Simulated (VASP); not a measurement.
# TmRh: results and run times by method

The system is a crystal of composition TmRh. A run at the r²SCAN level (2 atoms, 10×10×10 k mesh) needed 14 min in VASP, with 1 MPI rank on an Intel Xeon Platinum 8375C (Ice Lake).

Cell: 2 atoms, space group Pm-3m, edges of 3.358 Å, angles of 90°, 18.93 Å³ per atom. Single points with populations, computed with VASP 6.6.1. Settings: spin-polarised.
- LDA (plane waves to 600 eV with PAW (Rh_pv, Tm); 10×10×10 mesh; also fields on a grid): 2.6 min with 1 MPI rank on an Intel Xeon 6975P-C (Granite Rapids); no gap, pressure −6.4 GPa, net moment 1.55 μB
- PBE (plane waves to 600 eV with PAW (Rh_pv, Tm); 8×8×8 mesh; also fields on a grid): 3.2 min with 1 MPI rank on an Intel Xeon Platinum 8375C (Ice Lake); no gap, pressure 4.1 GPa, net moment 1.53 μB
- r²SCAN (plane waves to 800 eV with PAW (Rh_pv, Tm); 10×10×10 mesh; also field gradients): 14 min with 1 MPI rank on an Intel Xeon Platinum 8375C (Ice Lake); no gap, pressure 1.0 GPa, net moment 1.70 μB

No ratio to PBE is drawn for r²SCAN, since the runs differ in settings. The time of r²SCAN includes a first step with PBE, which took 4.5 min.

Each step of the r²SCAN run was launched with `mpirun -np 1 vasp_std > vasp.out`.

Times are wall-clock times, each measured once on a shared host, where other jobs can slow it. Some runs may not have reached the lowest state. The results hold for the settings shown, and need not be converged.
